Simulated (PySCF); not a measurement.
# C7H11O2: results and run times by method

C7H11O2 (SMILES CC1CCC(=O)C1(C)[O-]) has 20 atoms, and is taken here with a charge of −1 and with spin multiplicity 1. A run at the B3LYP/cc-pVDZ level (181 basis functions) needed 15 s in PySCF, on 1 thread of an Arm Neoverse V1. Every run below took under a minute.

Neighbour distances: C–O 1.22 to 1.35 Å, C–C 1.52 to 1.56 Å, C–H 1.10 to 1.11 Å. Single points, run with PySCF 2.14.0 (with in-house routines). Settings: density fitting. Each run used 1 thread of an Arm Neoverse V1.

| Method | Basis | Energy (hartree) | HOMO–LUMO gap (eV) | Wall time |
| --- | --- | --- | --- | --- |
| BLYP-D3(BJ) | cc-pVDZ (181 functions) | −423.68933 | 2.75 | 24 s |
| B3LYP | cc-pVDZ (181 functions) | −423.83706 | 4.56 | 15 s |
| ωB97X-D3(BJ) | ma-def2-SVP (217 functions) | −423.72449 | 7.50 | 20 s |

No ratio to BLYP-D3(BJ)/cc-pVDZ is drawn for B3LYP/cc-pVDZ or ωB97X-D3(BJ)/ma-def2-SVP, since the runs differ in settings. The highest filled level lies above zero in at least one run, where the extra charge is then held only by the finite basis.

Times are wall-clock times, each measured once on a host shared with other jobs, which makes it rough. Results belong to these settings; their convergence is not shown here.
